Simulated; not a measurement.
# Sn2Te2: results and run times by method

Sn2Te2 has 4 atoms, and is taken here as neutral and with spin multiplicity 1. A run at the CCSD(T)/def2-SVP level (104 basis functions) took 6.0 s, on 4 threads of an Arm Neoverse V1, building on an earlier run.

Neighbour distances: Sn–Te 2.83 Å. Single points, run with an electronic-structure code. Settings: no search from other starts. Each run used 4 threads of an Arm Neoverse V1.

| Method | Basis | Energy (hartree) | Correlation energy (hartree) | HOMO–LUMO gap (eV) | Dipole (D) | Wall time | Notes |
| --- | --- | --- | --- | --- | --- | --- | --- |
| PBE-D4 | def2-TZVP (200 functions) | −964.83628 | – | 1.75 | – | 2.1 s | core potential; started from an earlier run |
| revPBE-D4 | def2-TZVP (200 functions) | −965.03691 | – | 1.77 | – | 2.1 s | core potential; started from an earlier run |
| r²SCAN-D4 | def2-TZVP (200 functions) | −965.20382 | – | 2.00 | 0.66 | 5.5 s | core potential; started from an earlier run; also forces |
| HF | STO-3G (108 functions) | −25021.02075 | – | 7.83 | – | 2.1 s |  |
| PBE0-D4 | def2-TZVP (200 functions) | −964.87552 | – | 3.21 | – | 4.1 s | core potential; started from an earlier run |
| MP2 | def2-TZVP (200 functions) | −962.40395 | −1.53117 | – | – | 5.0 s | 16 frozen orbitals; core potential; started from an earlier run |
| RPA@PBE | def2-TZVP (200 functions) | −962.77120 | −1.96242 | – | – | 8.0 s | 16 frozen orbitals; core potential; started from an earlier run |
| CCSD(T) | def2-SVP (104 functions) | −961.30086 | −0.45980 | – | – | 6.0 s | 16 frozen orbitals; core potential; started from an earlier run |

No ratio to PBE-D4/def2-TZVP is drawn for the higher levels, because of different settings or a start from an earlier run.

The CCSD(T)/def2-SVP run was launched with `dft run in.yaml --threads 4 --pin off --events-out ev --progress --plain --max-ram 4787MiB`.

Each time is the wall time of a single run on a host shared with other jobs, which makes it rough. The times of the program are those of a development build of December 2026. The results hold for the settings shown, and need not be converged.
